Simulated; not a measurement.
CH3Cl2Ga at 3 levels of theory: results, times and hardware

CH3Cl2Ga has 7 atoms, and is taken here with a charge of −1 and with spin multiplicity 2. A run at the PBE0-D4/def2-TZVPD level (210 basis functions) finished in 16 s, on 4 threads of an Arm Neoverse V2, building on an earlier run. Every run below took under a minute.

Neighbour distances: Ga–Cl 2.15 Å, Ga–C 1.94 Å, C–H 1.10 Å. Single points, computed with an electronic-structure code. Settings: def2-TZVPD (210 functions); unrestricted; no search from other starts; started from an earlier run. Hardware for each run: 4 threads of an Arm Neoverse V2.

Method     Energy (hartree)  Wall time
PBE-D4     −2884.61307       5.5 s
r²SCAN-D4  −2885.23492       21 s
PBE0-D4    −2884.72916       16 s

No ratio to PBE-D4 is drawn for r²SCAN-D4 or PBE0-D4, because of a start from an earlier run. The highest filled level lies above zero in at least one run, where the extra charge is then held only by the finite basis.

The PBE0-D4 run was launched with:
    dft run in.yaml --threads 4 --pin off --events-out ev --progress --plain --max-ram 3916MiB

Times are wall-clock times, each measured once on a shared host, where other jobs can slow it. The times of the program are those of a development build of December 2026. Results belong to these settings; their convergence is not shown here.
